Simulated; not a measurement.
# What LDA and CCSD(T) cost for C2H5NSe

C2H5NSe (SMILES C[Se]C=N) has 9 atoms, and is taken here as neutral and with spin multiplicity 1. A run at the CCSD(T)/def2-TZVPP level (211 basis functions) needed 94 s, on 4 threads of an Arm Neoverse V2. Every run below took under five minutes.

Neighbour distances: C–Se 1.90 to 1.94 Å, C–N 1.26 Å, N–H 1.02 Å, C–H 1.09 to 1.10 Å. Single points, run with an electronic-structure code. Hardware for each run: 4 threads of an Arm Neoverse V2.

| Method | Basis | Energy (hartree) | Correlation energy (hartree) | HOMO–LUMO gap (eV) | Dipole (D) | Wall time | Notes |
| --- | --- | --- | --- | --- | --- | --- | --- |
| LDA | def2-TZVPP (211 functions) | −2530.94215 | – | 4.00 | – | 0.90 s |  |
| revPBE-D4 | def2-TZVPP (211 functions) | −2535.34188 | – | 4.13 | – | 1.6 s |  |
| B97M-V | def2-TZVPP (211 functions) | −2535.10842 | – | 4.64 | – | 6.5 s |  |
| r²SCAN-D4 | def2-TZVPP (211 functions) | −2535.46544 | – | 4.51 | 3.26 | 3.9 s | also forces |
| BHLYP-D4 | def2-TZVPP (211 functions) | −2535.46142 | – | 8.25 | – | 2.3 s |  |
| HSE06-D4 | def2-TZVPP (211 functions) | −2535.10950 | – | 5.40 | – | 2.4 s |  |
| PBE0-D4 | def2-TZVPP (211 functions) | −2535.11424 | – | 6.17 | – | 2.1 s |  |
| B2PLYP | def2-TZVPP (211 functions) | −2535.05959 | – | – | – | 4.1 s | 12 frozen orbitals |
| MP2 | def2-QZVPP (410 functions) | −2534.17000 | −1.15344 | – | – | 17 s | 12 frozen orbitals |
| RPA@PBE | def2-TZVPP (211 functions) | −2534.20571 | −1.29430 | – | – | 4.2 s | 12 frozen orbitals |
| CCSD(T) | def2-TZVPP (211 functions) | −2533.84075 | −0.87791 | – | – | 94 s | 12 frozen orbitals |

On like hardware and at like settings, B2PLYP/def2-TZVPP took about 2.6 times as long as revPBE-D4/def2-TZVPP, RPA@PBE/def2-TZVPP about 2.7 times and CCSD(T)/def2-TZVPP about 61 times. No ratio to revPBE-D4/def2-TZVPP is drawn for r²SCAN-D4/def2-TZVPP or MP2/def2-QZVPP, since the runs differ in settings.

The CCSD(T)/def2-TZVPP run was launched with `dft run in.yaml --threads 4 --pin off --events-out ev --progress --plain --max-ram 10444MiB`.

Times are wall-clock times, each measured once on a shared host, where other jobs can slow it. The times of the program are those of a development build of December 2026. Unless noted, its times include a search for a lower state from other starts. Results belong to these settings; their convergence is not shown here.
